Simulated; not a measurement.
# Timings for C2H7FSi2: LDA, CCSD(T) and more

C2H7FSi2 (SMILES F[SiH]1CC[SiH2]1) has 12 atoms, and is taken here as neutral and with spin multiplicity 1. A run at the CCSD(T)/def2-TZVPP level (275 basis functions) needed 2.2 min, on 4 threads of an AMD EPYC 7R13 (Zen 3). Every run below took under five minutes.

Neighbour distances include: Si–Si 2.33 Å, Si–F 1.61 Å, Si–C 1.89 to 1.91 Å, C–C 1.56 Å. Single points, run with an electronic-structure code. Each one ran with 4 threads of an AMD EPYC 7R13 (Zen 3).

| Method | Basis | Energy (hartree) | Correlation energy (hartree) | HOMO–LUMO gap (eV) | Dipole (D) | Wall time | Notes |
| --- | --- | --- | --- | --- | --- | --- | --- |
| LDA | def2-TZVPP (275 functions) | −755.67323 | – | 4.99 | – | 1.2 s |  |
| revPBE-D4 | def2-TZVPP (275 functions) | −759.23798 | – | 5.16 | – | 1.9 s |  |
| B97M-V | def2-TZVPP (275 functions) | −759.21155 | – | 5.55 | – | 7.0 s |  |
| r²SCAN-D4 | def2-TZVPP (275 functions) | −759.24963 | – | 5.64 | 1.48 | 3.9 s | also forces |
| BHLYP-D4 | def2-TZVPP (275 functions) | −759.31672 | – | 9.15 | – | 2.9 s |  |
| HSE06-D4 | def2-TZVPP (275 functions) | −758.93959 | – | 6.34 | – | 3.5 s |  |
| PBE0-D4 | def2-TZVPP (275 functions) | −758.96260 | – | 7.11 | – | 3.0 s |  |
| PBE-QIDH | def2-TZVPP (275 functions) | −758.76178 | – | – | – | 5.5 s | 13 frozen orbitals |
| MP2 | def2-QZVPP (521 functions) | −758.17835 | −0.89822 | – | – | 23 s | 13 frozen orbitals |
| RPA@PBE | def2-TZVPP (275 functions) | −758.59456 | −1.40611 | – | – | 7.5 s | 13 frozen orbitals |
| CCSD(T) | def2-TZVPP (275 functions) | −758.17080 | −0.91698 | – | – | 2.2 min | 13 frozen orbitals |

At the same numerical settings on the same kind of machine, PBE-QIDH/def2-TZVPP took about 4.4 times as long as LDA/def2-TZVPP, RPA@PBE/def2-TZVPP about 6.0 times and CCSD(T)/def2-TZVPP about 110 times. No ratio to LDA/def2-TZVPP is drawn for r²SCAN-D4/def2-TZVPP or MP2/def2-QZVPP, since the runs differ in settings.

The CCSD(T)/def2-TZVPP run was launched with `dft run in.yaml --threads 4 --pin off --events-out ev --progress --plain --max-ram 10444MiB`.

Each time is the wall time of a single run on a host shared with other jobs, which makes it rough. The times of the program are those of a development build of December 2026. Unless noted, its times include a search for a lower state from other starts. Results belong to these settings; their convergence is not shown here.
